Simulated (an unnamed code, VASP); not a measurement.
What PBE and HSE06 cost for PrP

The system is a crystal of composition PrP. A run at the HSE06 level (2 atoms, 6×6×6 k mesh) needed 1.8 h in VASP, with 4 MPI ranks on an Intel Xeon Platinum 8488C (Sapphire Rapids).

Cell: 2 atoms, space group Pm-3m, edges of 3.603 Å, angles of 90°, 23.38 Å³ per atom. Single point with populations and fields on a grid, computed with VASP 6.6.1. Settings: plane waves to 520 eV with PAW (P, Pr); a 6×6×6 k mesh; spin-polarised. HSE06 took 1.8 h with 4 MPI ranks on an Intel Xeon Platinum 8488C (Sapphire Rapids). Result: no gap, pressure −3.1 GPa, net moment 2.02 μB.

The time of HSE06 includes a first step with PBE, which took 17 s.

The cell is the same as above. Single point with forces, stress and populations, run with the unnamed code. Settings: plane waves to 420 eV with PAW; an 8×8×8 k mesh; no spin polarisation; PBE+U (U = 6 eV on Pr). Result: no gap, pressure −5.2 GPa.

Each step of the HSE06 run was launched with:
    mpirun -np 4 vasp_std > vasp.out

Each time is the wall time of a single run on a shared host, where other jobs can slow it. Some runs may not have reached the lowest state. Results belong to these settings; their convergence is not shown here.
